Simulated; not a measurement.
# CHNS at 3 levels of theory: results, times and hardware

CHNS (SMILES [CH]=N[S-]) has 4 atoms, and is taken here with a charge of −1 and with spin multiplicity 2. A run at the CCSD(T)/def2-SVPD level (75 basis functions) needed 8.4 s, on 1 thread of an Arm Neoverse V2. Every run below took under ten seconds.

Neighbour distances: N–S 1.73 Å, C–N 1.24 Å, C–H 1.13 Å. Single points, computed with an electronic-structure code. Settings: unrestricted. Each run used 1 thread of an Arm Neoverse V2.

| Method | Basis | Energy (hartree) | Correlation energy (hartree) | Wall time | Notes |
| --- | --- | --- | --- | --- | --- |
| MP2 | def2-TZVPPD (142 functions) | −490.92250 | −0.52737 | 8.4 s | 7 frozen orbitals |
| CCSD(T) | def2-SVPD (75 functions) | −490.64763 | −0.48967 | 8.4 s | 7 frozen orbitals |

No ratio is drawn from the two times, since the runs differ in settings.

Another geometry was used too. Neighbour distances: N–S 1.66 Å, C–N 1.22 Å, C–H 1.11 Å. Single point, run with an electronic-structure code. Settings: def2-SVPD (75 functions); unrestricted; no search from other starts. r²SCAN-D4 took 2.5 s on 1 thread of an Arm Neoverse V2. Result: energy −491.33050 hartree.

The CCSD(T)/def2-SVPD run was launched with `dft run input.yaml --threads 1 --pin off --max-ram 2610MiB --events-out events.jsonl --progress --plain --runs-dir runs`.

Times are wall-clock times, each measured once on a shared host, where other jobs can slow it. The times of the program are those of a development build of December 2026. Unless noted, its times include a search for a lower state from other starts. Results belong to these settings; their convergence is not shown here.
